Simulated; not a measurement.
# MgB11N12 at 2 levels of theory: results, times and hardware

The system is a supercell of composition MgB11N12 with a charge of −1 per cell. A run at the HSE06 level (24 atoms, 1×1×1 shifted k mesh) took 3.6 s, on one NVIDIA H100 GPU and 4 threads of an AMD EPYC 7R13 (Zen 3). Every run below took under ten seconds.

Cell: 24 atoms, edges of 5.099, 5.099 and 7.649 Å, angles of 60°, 5.86 Å³ per atom. Single points with forces, populations and analysis of states, computed with an electronic-structure code. Settings: a 1×1×1 shifted k mesh; no spin polarisation; symmetry off.
- r²SCAN (plane waves to 500 eV with PAW): 3.5 s on 4 threads of an AMD EPYC 7R13 (Zen 3); gap 4.90 eV, largest force 0.289 eV/Å
- HSE06 (plane waves to 420 eV with PAW): 3.6 s on one NVIDIA H100 GPU and 4 threads of an AMD EPYC 7R13 (Zen 3); gap 5.99 eV, largest force 0.166 eV/Å

No ratio is drawn from the two times, since the runs differ in hardware and settings.

The HSE06 run was launched with `dft run in.yaml --threads 4 --pin off --max-ram 42750MiB --runs-dir r --events-out ev --progress --plain --backend cuda --devices 0, --max-vram 37GiB`.

Each time is the wall time of a single run on a host shared with other jobs, which makes it rough. Other jobs may have used the GPU too. The times of the program are those of a development build of December 2026. Gaps lie between the cell's highest filled and lowest empty level on the k mesh. The 1×1×1 mesh is coarse, and a denser one would cost more. The results hold for the settings shown, and need not be converged.
